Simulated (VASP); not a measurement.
# Timings for TaH4: PBE and r²SCAN

The system is a crystal of composition TaH4. A run at the r²SCAN level (5 atoms, 12×12×4 k mesh) took 2.8 min in VASP, with 1 MPI rank on an Intel Xeon. Every run below took under five minutes.

Cell: 5 atoms, space group P-3m1, edges of 2.862, 2.862 and 8.839 Å, angles of 90°, 90° and 120°, 12.54 Å³ per atom. Single points with forces and stress, run with VASP 6.6.1. Settings: a 12×12×4 k mesh; no spin polarisation.
- PBE (plane waves to 520 eV with PAW (H, Ta_pv)): 36 s with 1 MPI rank on an Intel Xeon 6975P-C (Granite Rapids); no gap, pressure −0.1 GPa, largest force 0.011 eV/Å
- r²SCAN (plane waves to 550 eV with PAW (H, Ta_pv)): 2.8 min with 1 MPI rank on an Intel Xeon; no gap, pressure −1.4 GPa, largest force 0.260 eV/Å

No cost ratio is given, since the runs differ in hardware and settings. The time of r²SCAN includes a first step with PBE, which took 33 s.

Each step of the r²SCAN run was launched with `mpirun -np 1 vasp_std > vasp.out`.

Each time is the wall time of a single run on a host shared with other jobs, which makes it rough. The results hold for the settings shown, and need not be converged.
